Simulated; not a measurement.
# Timings for BOBr: PBE0 and CCSD(T)

BOBr (SMILES O=BBr) has 3 atoms, and is taken here as neutral and with spin multiplicity 3, which need not be its ground state. A run at the CCSD(T)/def2-TZVPP level (110 basis functions) finished in 36 s, on 1 thread of an Arm Neoverse V2. Every run below took under a minute.

Neighbour distances: B–Br 1.95 Å, B–O 1.30 Å. Single points, run with an electronic-structure code. Settings: unrestricted. Hardware for each run: 1 thread of an Arm Neoverse V2.

| Method | Basis | Energy (hartree) | Correlation energy (hartree) | Dipole (D) | Wall time | Notes |
| --- | --- | --- | --- | --- | --- | --- |
| PBE0 | def2-TZVPD (134 functions) | −2673.78343 | – | 1.31 | 9.9 s | also forces |
| CCSD(T) | def2-TZVPP (110 functions) | −2672.54121 | −0.57757 | – | 36 s | 11 frozen orbitals |

No cost ratio is given, since the runs differ in settings.

The CCSD(T)/def2-TZVPP run was launched with `dft run input.yaml --threads 1 --pin off --max-ram 2610MiB --events-out events.jsonl --progress --plain --runs-dir runs`.

Each time is the wall time of a single run on a host shared with other jobs, which makes it rough. The times of the program are those of a development build of December 2026. Unless noted, its times include a search for a lower state from other starts. Results belong to these settings; their convergence is not shown here.
